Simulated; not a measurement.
How long does CCSD(T) take for C4H9GaO?

C4H9GaO (SMILES C=CC[O][GaH][CH3]) has 15 atoms, and is taken here as neutral and with spin multiplicity 1. A run at the CCSD(T)/def2-SVP level (147 basis functions) took 26 s, on 4 threads of an Arm Neoverse V2. Every run below took under a minute.

Neighbour distances include: Ga–O 1.81 Å, Ga–C 1.98 Å, C–O 1.40 Å, C–C 1.33 to 1.51 Å. Single points, run with an electronic-structure code. Hardware for each run: 4 threads of an Arm Neoverse V2.

Method   Basis                       Energy (hartree)  Correlation energy (hartree)  Wall time  Notes
MP2      def2-TZVPP (329 functions)  −2156.04796       −1.14238                      6.6 s      14 frozen orbitals
CCSD(T)  def2-SVP (147 functions)    −2155.42772       −1.03502                      26 s       14 frozen orbitals

No cost ratio is given, since the runs differ in settings.

Another geometry was used too. Neighbour distances include: Ga–O 1.73 Å, Ga–C 2.04 Å, C–O 1.40 Å, C–C 1.32 to 1.50 Å. Single point, run with an electronic-structure code. Settings: def2-SVP (147 functions); no search from other starts. r²SCAN-D4 took 1.9 s on 4 threads of an Arm Neoverse V2. Result: energy −2157.33068 hartree.

The CCSD(T)/def2-SVP run was launched with:
    dft run input.yaml --threads 4 --pin off --max-ram 7830MiB --events-out events.jsonl --progress --plain --runs-dir runs

Each time is the wall time of a single run on a shared host, where other jobs can slow it. The times of the program are those of a development build of December 2026. Unless noted, its times include a search for a lower state from other starts. The results hold for the settings shown, and need not be converged.
